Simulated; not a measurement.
The cost of calculations on Ca2HfO4

The system is a crystal of composition Ca2HfO4. A run at the r²SCAN level (14 atoms, 4×4×4 k mesh) took 23 s, on 1 thread of an Arm Neoverse V1. Every run below took under a minute.

Cell: 14 atoms, space group Fd-3m, edges of 6.630 Å, angles of 60°, 14.72 Å³ per atom. Single points with forces and stress, run with an electronic-structure code. Settings: a 4×4×4 k mesh; no spin polarisation. Each run used 1 thread of an Arm Neoverse V1.

Method  Basis        Gap (eV)  Pressure (GPa)  Largest force (eV/Å)  Wall time
PBE     PAW, 420 eV  4.39      0.0             0.001                 11 s
r²SCAN  PAW, 500 eV  5.00      −3.1            0.174                 23 s

No ratio is drawn from the two times, since the runs differ in settings.

The r²SCAN run was launched with:
    dft run input.yaml --threads 1 --pin off --max-ram 2560MiB --backend cpu --events-out ev --progress --plain --runs-dir out

Each time is the wall time of a single run on a host shared with other jobs, which makes it rough. The times of the program are those of a development build of December 2026. Gaps are read on the k mesh, which can miss the band edges. Results belong to these settings; their convergence is not shown here.
